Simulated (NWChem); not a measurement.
# What HF and B3LYP cost for C2H3O2S

C2H3O2S (SMILES O=[SH]C=C[O-]) has 8 atoms, and is taken here with a charge of −1 and with spin multiplicity 1. A run at the B3LYP/6-31G* level needed 22 s in NWChem, on 1 thread of an AMD EPYC 9R45 (Zen 5).

Neighbour distances include: S–O 1.50 Å, C–S 1.75 Å, C–O 1.24 Å, C–C 1.37 Å. Single points with forces, computed with NWChem 7.3.0. Each run used 1 thread of an AMD EPYC 9R45 (Zen 5).

| Method | Basis | Energy (hartree) | HOMO–LUMO gap (eV) | Wall time | Notes |
| --- | --- | --- | --- | --- | --- |
| HF | 3-21G (55 functions) | −621.31110 | 11.91 | 2.2 s |  |
| B3LYP | 6-31G* | −626.59664 | – | 22 s | Cartesian functions |

No cost ratio is given, since the runs differ in settings.

The B3LYP/6-31G* run was launched with `nwchem c2h3o2s.nw > c2h3o2s.out`.

Times are wall-clock times, each measured once on a shared host, where other jobs can slow it. The results hold for the settings shown, and need not be converged.
